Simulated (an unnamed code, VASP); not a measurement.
# What PBE and r²SCAN cost for Ca3AlN3

The system is a periodic cell of composition Ca3AlN3. A run at the r²SCAN level (28 atoms, 4×5×3 k mesh) took 41 min in VASP, with 4 MPI ranks on an Intel Xeon 6975P-C (Granite Rapids).

Starting cell: 28 atoms, space group P2_1/c, edges of 6.863, 6.113 and 9.783 Å, angles of 90°, 93.8° and 90°, 14.63 Å³ per atom. Relaxation of cell and atoms, computed with the unnamed code. Settings: plane waves to 420 eV with PAW; a 4×4×2 k mesh; no spin polarisation; PBE. Result: relaxed volume 14.85 Å³/atom, gap 2.46 eV.

Another cell: 28 atoms, space group P2_1/c, edges of 6.855, 6.099 and 9.761 Å, angles of 90°, 93.8° and 90°, 14.54 Å³ per atom. Single point with forces and stress, run with VASP 6.6.1. Settings: plane waves to 520 eV with PAW (Al, Ca_sv, N); a 4×5×3 k mesh; no spin polarisation. r²SCAN took 41 min with 4 MPI ranks on an Intel Xeon 6975P-C (Granite Rapids). Result: gap 3.11 eV, pressure 0.5 GPa, largest force 0.090 eV/Å.

The time of r²SCAN includes a first step with PBE, which took 12 min.

Each step of the r²SCAN run was launched with `mpirun -np 4 vasp_std > vasp.out`.

Each time is the wall time of a single run on a host shared with other jobs, which makes it rough. The unnamed code was a development build of December 2026. Gaps are read on the k mesh, which can miss the band edges. Results belong to these settings; their convergence is not shown here.
